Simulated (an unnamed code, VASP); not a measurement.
# The cost of calculations on SnGeHF

The system is a slab of composition SnGeHF. A run at the HSE06 level (4 atoms, 6×6×1 k mesh) finished in 4.8 min in the unnamed code, on 4 threads of an Arm Neoverse V2.

Cell: 4 atoms, edges of 4.421, 4.421 and 32.066 Å, angles of 90°, 90° and 120°. Single points with forces, stress and bands on a path, computed with the unnamed code. Settings: a 6×6×1 k mesh; no spin polarisation.

| Method | Basis | Gap (eV) | Largest force (eV/Å) | Wall time | Hardware | Notes |
| --- | --- | --- | --- | --- | --- | --- |
| PBE | PAW, 420 eV | 0.32 | 0.558 | 16 s | 4 threads, AMD EPYC 7R43 (Zen 3) | also fields on a grid |
| r²SCAN | PAW, 500 eV | 0.58 | 0.002 | 22 s | 4 threads, AMD EPYC 7R43 (Zen 3) | also fields on a grid |
| HSE06 | PAW, 420 eV | 0.95 | 0.134 | 4.8 min | 4 threads, Arm Neoverse V2 |  |
| PBE0 | PAW, 420 eV | 1.53 | 0.130 | 9.1 min | 4 threads, AMD EPYC 7R43 (Zen 3) | also fields on a grid |

No ratio to PBE is drawn for r²SCAN, HSE06 or PBE0, since the runs differ in hardware or settings. From PBE to HSE06 the gap goes from 0.32 to 0.95 eV.

The cell is the same as above. Single points with forces and stress, run with VASP 6.6.1. Settings: a 6×6×1 k mesh; no spin polarisation.

| Method | Basis | Gap (eV) | Largest force (eV/Å) | Notes |
| --- | --- | --- | --- | --- |
| PBE | PAW (F, Ge_d, H, Sn_d), 520 eV | 0.32 | 0.732 |  |
| r²SCAN | PAW (F, Ge_d, H, Sn_d), 580 eV | 0.57 | 0.254 |  |
| r²SCANh | PAW (F, Ge_d, H, Sn_d), 580 eV | 1.00 | 0.121 | also fields on a grid |

Another structure of this composition, at the start: 4 atoms, edges of 4.490, 4.490 and 32.066 Å, angles of 90°, 90° and 120°. Relaxations of the atoms and part of the cell, computed with the unnamed code. Settings: a 6×6×1 k mesh; no spin polarisation. Each run used 4 threads of an AMD EPYC 7R43 (Zen 3).

| Method | Basis | Gap (eV) | Wall time | Notes |
| --- | --- | --- | --- | --- |
| PBEsol | PAW, 420 eV | 0.29 | 30 s | also fields on a grid |
| r²SCAN | PAW, 500 eV | 0.58 | 98 s |  |

No ratio is drawn from the two times, since the runs differ in settings.

The HSE06 run was launched with `dft run input.yaml --threads 4 --pin off --max-ram 5529MiB --backend cpu --events-out ev --progress --plain --runs-dir out`.

Times are wall-clock times, each measured once on a shared host, where other jobs can slow it. The unnamed code was a development build of December 2026, and later builds may differ in speed. Gaps lie between the cell's highest filled and lowest empty level on the k mesh. The results hold for the settings shown, and need not be converged.
